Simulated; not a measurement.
# What PBE and PBE0 cost for Cs4H5

Cs4H5 has 9 atoms, and is taken here with a charge of −1 and with spin multiplicity 3, which need not be its ground state. A run at the PBE0-D4/def2-TZVPD level (173 basis functions) needed 27 s, on 4 threads of an Arm Neoverse V2. Every run below took under a minute.

Neighbour distances: Cs–Cs 4.09 to 5.28 Å, Cs–H 2.84 to 3.07 Å. Single points, computed with an electronic-structure code. Settings: def2-TZVPD (173 functions); unrestricted; no search from other starts; core potential. Hardware for each run: 4 threads of an Arm Neoverse V2.

| Method | Energy (hartree) | Wall time | Notes |
| --- | --- | --- | --- |
| PBE-D4 | −83.51678 | 25 s | started from an earlier run |
| r²SCAN-D4 | −83.51727 | 44 s | started from an earlier run |
| PBE0-D4 | −83.47190 | 27 s |  |

No ratio to PBE-D4 is drawn for r²SCAN-D4 or PBE0-D4, because of different settings or a start from an earlier run. The highest filled level lies above zero in at least one run, where the extra charge is then held only by the finite basis.

The PBE0-D4 run was launched with `dft run in.yaml --threads 4 --pin off --events-out ev --progress --plain --max-ram 3916MiB`.

Each time is the wall time of a single run on a host shared with other jobs, which makes it rough. The program was a development build of December 2026, and later builds may differ in speed. Results belong to these settings; their convergence is not shown here.
